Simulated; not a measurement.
CH2B2ClF2 at 2 levels of theory: results, times and hardware

CH2B2ClF2 (SMILES B[C](Cl)B(F)F) has 8 atoms, and is taken here as neutral and with spin multiplicity 2. A run at the r²SCAN-D4/def2-SVP level (98 basis functions) finished in 2.1 s, on 2 threads of an Intel Xeon Platinum 8488C (Sapphire Rapids).

Neighbour distances: C–Cl 1.71 Å, B–F 1.32 Å, B–C 1.52 to 1.54 Å, B–H 1.17 Å. Single points, computed with an electronic-structure code. Settings: unrestricted. Each run used 2 threads of an Intel Xeon Platinum 8488C (Sapphire Rapids).

Method     Basis                    Energy (hartree)  Wall time  Notes
r²SCAN-D4  def2-SVP (98 functions)  −748.42593        2.1 s      no search from other starts
HF         STO-3G (36 functions)    −738.05028        0.22 s

No cost ratio is given, since the runs differ in settings.

The r²SCAN-D4/def2-SVP run was launched with:
    dft run input.yaml --threads 2 --pin off --max-ram 4350MiB --events-out events.jsonl --progress --plain --runs-dir runs

Times are wall-clock times, each measured once on a host shared with other jobs, which makes it rough. The program was a development build of December 2026, and later builds may differ in speed. Unless noted, its times include a search for a lower state from other starts. The results hold for the settings shown, and need not be converged.
